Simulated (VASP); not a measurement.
# How long does r²SCAN take for MoTl2F6?

The system is a crystal of composition MoTl2F6. A run at the r²SCAN level (9 atoms, 5×5×5 k mesh) took 18 min in VASP, with 1 MPI rank on an AMD EPYC (Zen 5).

Starting cell: 9 atoms, space group Fm-3m, edges of 6.116 Å, angles of 60°, 17.97 Å³ per atom. Relaxations of cell and atoms, run with VASP 6.6.1. Further output: populations. Settings: plane waves to 600 eV with PAW (F, Mo_sv, Tl_d); spin-polarised.

| Method | k mesh | Relaxed volume (Å³/atom) | Gap (eV) | Net moment (μB) | Wall time | Hardware |
| --- | --- | --- | --- | --- | --- | --- |
| LDA | 4×4×4 | 15.93 | none | 2.00 | 17 min | 1 MPI rank, AMD EPYC (Zen 4) |
| PBEsol | 5×5×5 | 17.33 | none | 2.00 | 15 min | 1 MPI rank, AMD EPYC (Zen 5) |

No cost ratio is given, since the runs differ in hardware and settings.

Another cell: 9 atoms, space group Fm-3m, edges of 6.110 Å, angles of 60°, 17.92 Å³ per atom. Single point with forces, stress and populations, run with VASP 6.6.1. Settings: plane waves to 660 eV with PAW (F, Mo_sv, Tl_d); a 5×5×5 k mesh; spin-polarised. r²SCAN took 18 min with 1 MPI rank on an AMD EPYC (Zen 5). Result: no gap, pressure 0.2 GPa, largest force 0.130 eV/Å, net moment 2.00 μB.

The time of r²SCAN includes a first step with PBE, which took 4.4 min.

Each step of the r²SCAN run was launched with `mpirun -np 1 vasp_std > vasp.out`.

Times are wall-clock times, each measured once on a shared host, where other jobs can slow it. The results hold for the settings shown, and need not be converged.
